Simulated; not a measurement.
# CH6LiSbSi at 2 levels of theory: results, times and hardware

CH6LiSbSi has 10 atoms, and is taken here as neutral and with spin multiplicity 1. A run at the r²SCAN-D4/def2-SVP level (97 basis functions) finished in 1.9 s, on 2 threads of an Arm Neoverse V2. Every run below took under ten seconds.

Neighbour distances include: Si–Sb 2.40 Å, C–Sb 2.17 Å, Li–Sb 2.75 Å, Li–Si 2.96 Å. Single points, run with an electronic-structure code. Each one ran with 2 threads of an Arm Neoverse V2.
- r²SCAN-D4 (def2-SVP, 97 functions; no search from other starts; core potential): 1.9 s; energy −578.80214 hartree
- HF (STO-3G, 52 functions): 0.34 s; energy −6585.16992 hartree

No ratio is drawn from the two times, since the runs differ in settings.

The r²SCAN-D4/def2-SVP run was launched with `dft run input.yaml --threads 2 --pin off --max-ram 4350MiB --events-out events.jsonl --progress --plain --runs-dir runs`.

Times are wall-clock times, each measured once on a host shared with other jobs, which makes it rough. The program was a development build of December 2026, and later builds may differ in speed. Unless noted, its times include a search for a lower state from other starts. The results hold for the settings shown, and need not be converged.
